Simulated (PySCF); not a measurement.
What M06-2X and PBE0 cost for C2H4S2

C2H4S2 (SMILES [CH2]S[S+]=C) has 8 atoms, and is taken here with a charge of +1 and with spin multiplicity 2. A run at the PBE0-D3(BJ)/def2-TZVP level (160 basis functions) needed 8.5 s in PySCF, on 1 thread of an Arm Neoverse V1.

Neighbour distances: S–S 2.07 Å, C–S 1.65 Å, C–H 1.09 to 1.10 Å. Single points, run with PySCF 2.14.0 (with in-house routines). Settings: def2-TZVP (160 functions); unrestricted; density fitting.

Method        Energy (hartree)  Wall time  Hardware
M06-2X        −874.60553        19 s       1 thread, Arm Neoverse V1
PBE0-D3(BJ)   −874.32509        8.5 s      1 thread, Arm Neoverse V1
ωB97X-D3(BJ)  −874.74550        6.6 s      1 thread, AMD EPYC 9R45 (Zen 5)

No ratio to M06-2X is drawn for PBE0-D3(BJ) or ωB97X-D3(BJ), since the runs differ in hardware or settings.

Times are wall-clock times, each measured once on a shared host, where other jobs can slow it. Results belong to these settings; their convergence is not shown here.
